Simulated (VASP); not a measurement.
# What PBEsol and r²SCAN cost for Na3AlCl6

The system is a crystal of composition Na3AlCl6. A run at the r²SCAN level (10 atoms, 4×4×4 k mesh) needed 6.4 min in VASP, with 1 MPI rank on an Intel Xeon.

Cell: 10 atoms, space group Fm-3m, edges of 7.090 Å, angles of 60°, 25.20 Å³ per atom. Single points with forces and stress, computed with VASP 6.6.1. Settings: no spin polarisation.
- PBEsol (plane waves to 520 eV with PAW (Al, Cl, Na_pv); 3×3×3 mesh): 42 s with 1 MPI rank on an Intel Xeon Platinum 8488C (Sapphire Rapids); gap 3.93 eV, pressure −1.2 GPa, largest force 0.101 eV/Å
- r²SCAN (plane waves to 550 eV with PAW (Al, Cl, Na_pv); 4×4×4 mesh): 6.4 min with 1 MPI rank on an Intel Xeon; gap 4.80 eV, pressure −1.1 GPa, largest force 0.058 eV/Å

No cost ratio is given, since the runs differ in hardware and settings. The time of r²SCAN includes a first step with PBE, which took 91 s.

Each step of the r²SCAN run was launched with `mpirun -np 1 vasp_std > vasp.out`.

Times are wall-clock times, each measured once on a shared host, where other jobs can slow it. Gaps are read on the k mesh, which can miss the band edges. The results hold for the settings shown, and need not be converged.
